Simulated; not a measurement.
# The cost of calculations on Zn2F2

Zn2F2 has 4 atoms, and is taken here with a charge of +1 and with spin multiplicity 2. A run at the HSE06-D4/def2-TZVP level (158 basis functions) took 4.6 s, on 4 threads of an Arm Neoverse V1, building on an earlier run. Every run below took under a minute.

Neighbour distances: Zn–Zn 2.89 Å, Zn–F 1.92 Å. Single points, run with an electronic-structure code. Settings: def2-TZVP (158 functions); unrestricted; no search from other starts; started from an earlier run. Hardware for each run: 4 threads of an Arm Neoverse V1.

| Method | Energy (hartree) | Wall time | Notes |
| --- | --- | --- | --- |
| PBE-D4 | −3757.60249 | 3.8 s | also forces |
| r²SCAN-D4 | −3758.21474 | 6.0 s |  |
| HSE06-D4 | −3757.62584 | 4.6 s |  |
| PBE0-D4 | −3757.63559 | 6.0 s |  |
| ωB97X-V | −3757.90371 | 10 s |  |

No ratio to PBE-D4 is drawn for the higher levels, since the runs differ in settings.

The HSE06-D4 run was launched with `dft run in.yaml --threads 4 --pin off --events-out ev --progress --plain --max-ram 3916MiB`.

Times are wall-clock times, each measured once on a shared host, where other jobs can slow it. The times of the program are those of a development build of December 2026. The results hold for the settings shown, and need not be converged.
